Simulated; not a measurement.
# BSi2F2 at 2 levels of theory: results, times and hardware

BSi2F2 (SMILES F[B][Si](F)=[Si]) has 5 atoms, and is taken here as neutral and with spin multiplicity 2. A run at the r²SCAN-D4/def2-SVP level (78 basis functions) needed 15 s, on 1 thread of an AMD EPYC (Zen 3). Every run below took under a minute.

Neighbour distances: Si–Si 2.22 Å, Si–F 1.68 Å, B–Si 1.87 Å, B–F 1.33 Å. Single points, run with an electronic-structure code. Settings: unrestricted. Each run used 1 thread of an AMD EPYC (Zen 3).
- r²SCAN-D4 (def2-SVP, 78 functions; no search from other starts): 15 s; energy −802.93612 hartree
- HF (STO-3G, 33 functions): 8.4 s; energy −791.51558 hartree

No ratio is drawn from the two times, since the runs differ in settings. ⟨S²⟩ of the unrestricted determinant reaches 1.53, against 0.75 for a pure spin state.

The r²SCAN-D4/def2-SVP run was launched with `dft run input.yaml --threads 1 --pin off --max-ram 2610MiB --events-out events.jsonl --progress --plain --runs-dir runs`.

Times are wall-clock times, each measured once on a host shared with other jobs, which makes it rough. The program was a development build of December 2026, and later builds may differ in speed. Unless noted, its times include a search for a lower state from other starts. The results hold for the settings shown, and need not be converged.
